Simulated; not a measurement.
# CH3OS at 2 levels of theory: results, times and hardware

CH3OS (SMILES [CH2]OS) has 6 atoms, and is taken here as neutral and with spin multiplicity 2. A geometry optimisation at the PBE0-D4/def2-TZVP level (117 basis functions) took 1.7 min, on 2 threads of an Arm Neoverse V1. Every run below took under five minutes.

Neighbour distances at the start: S–O 2.07 Å, C–O 1.23 Å, S–H 1.33 Å, C–H 1.09 Å. Geometry optimisation, run with an electronic-structure code. Settings: def2-TZVP (117 functions); unrestricted. PBE0-D4 took 1.7 min on 2 threads of an Arm Neoverse V1. Result: energy −513.03687 hartree, dipole 2.63 D.

Neighbour distances at the start: S–O 1.61 Å, C–O 1.43 Å, S–H 1.36 Å, C–H 1.09 Å. Geometry optimisation, computed with an electronic-structure code. Settings: def2-SVP (61 functions); unrestricted. PBE-D4 took 22 s on 2 threads of an Arm Neoverse V2. Result: energy −512.73205 hartree, dipole 2.92 D.

The PBE0-D4/def2-TZVP run was launched with `dft run in.yaml --threads 2 --pin off --events-out ev --progress --plain --max-ram 4352MiB`.

Times are wall-clock times, each measured once on a shared host, where other jobs can slow it. The times of the program are those of a development build of December 2026. Unless noted, its times include a search for a lower state from other starts. The results hold for the settings shown, and need not be converged.
